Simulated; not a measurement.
Timings for C3NS: LDA, MP2 and more

C3NS (SMILES N#CC#C[S]) has 5 atoms, and is taken here as neutral and with spin multiplicity 2. A geometry optimisation at the MP2/def2-TZVPP level (166 basis functions) took 97 s, on 2 threads of a virtual AMD Turin (Zen 5).

Neighbour distances at the start: C–S 1.60 Å, C–N 1.19 Å, C–C 1.27 to 1.35 Å. Geometry optimisations, run with an electronic-structure code. Settings: unrestricted.

Method     Basis                       Energy (hartree)  Dipole (D)  Wall time  Hardware                                                 Notes
LDA        def2-SVP (74 functions)     −564.05241        2.99        4.1 s      2 threads, virtual AMD Turin (Zen 5)
r²SCAN-D4  def2-TZVPP (166 functions)  −567.11222        3.14        51 s       4 threads, Arm Neoverse N1
HF         6-31G* (79 functions)       −565.48137        2.84        11 s       2 threads, virtual AMD Turin (Zen 5)
B3LYP-D4   def2-TZVPP (166 functions)  −567.25577        3.07        32 s       4 threads, Arm Neoverse N1
PBE0-D4    def2-TZVPP (166 functions)  −566.88793        3.08        26 s       2 threads, virtual AMD Turin (Zen 5)
B2PLYP     def2-TZVPP (166 functions)  −566.96979        –           2.5 min    4 threads, Intel Xeon at 2.5 GHz (Skylake/Cascade Lake)  9 frozen orbitals

No ratio to LDA/def2-SVP is drawn for the higher levels, since the runs differ in hardware or settings. ⟨S²⟩ of the unrestricted determinant reaches 1.37, against 0.75 for a pure spin state.

Neighbour distances at the start: C–S 1.58 Å, C–N 1.16 Å, C–C 1.24 to 1.34 Å. Geometry optimisation, run with an electronic-structure code. Settings: def2-TZVPP (166 functions); unrestricted. MP2 (9 frozen orbitals) took 97 s on 2 threads of a virtual AMD Turin (Zen 5). Result: energy −566.30044 hartree, correlation energy −0.73270 hartree.

⟨S²⟩ of the unrestricted determinant reaches 1.04, against 0.75 for a pure spin state.

The MP2/def2-TZVPP run was launched with:
    dft run input.yaml --threads 2 --pin off --max-ram 5120MiB --backend cpu --events-out ev --progress --plain --runs-dir out

Times are wall-clock times, each measured once on a host shared with other jobs, which makes it rough. The times of the program are those of a development build of December 2026. Unless noted, its times include a search for a lower state from other starts. The results hold for the settings shown, and need not be converged.
